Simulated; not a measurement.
# The cost of calculations on SiNH2OF2

SiNH2OF2 (SMILES [O]N[SiH](F)F) has 7 atoms, and is taken here as neutral and with spin multiplicity 2. A run at the CCSD(T)/def2-SVP level (84 basis functions) finished in 17 s, on 1 thread of an Intel Xeon 6975P-C (Granite Rapids). Every run below took under a minute.

Neighbour distances include: Si–F 1.60 Å, Si–N 1.75 Å, N–O 1.30 Å, Si–H 1.47 Å. Single points, computed with an electronic-structure code. Settings: unrestricted. Hardware for each run: 1 thread of an Intel Xeon 6975P-C (Granite Rapids).
- MP2 (def2-TZVPP, 194 functions; 9 frozen orbitals): 7.5 s; energy −619.56188 hartree, correlation energy −1.01982 hartree
- CCSD(T) (def2-SVP, 84 functions; 9 frozen orbitals): 17 s; energy −618.83089 hartree, correlation energy −0.82595 hartree

No cost ratio is given, since the runs differ in settings.

Another geometry was used too. Neighbour distances include: Si–F 1.59 Å, Si–N 1.74 Å, N–O 1.28 Å, Si–H 1.43 Å. Single point, run with an electronic-structure code. Settings: def2-SVP (84 functions); unrestricted; no search from other starts. r²SCAN-D4 took 2.0 s on 1 thread of an Intel Xeon 6975P-C (Granite Rapids). Result: energy −619.89057 hartree.

The CCSD(T)/def2-SVP run was launched with `dft run input.yaml --threads 1 --pin off --max-ram 2610MiB --events-out events.jsonl --progress --plain --runs-dir runs`.

Times are wall-clock times, each measured once on a host shared with other jobs, which makes it rough. The program was a development build of December 2026, and later builds may differ in speed. Unless noted, its times include a search for a lower state from other starts. Results belong to these settings; their convergence is not shown here.
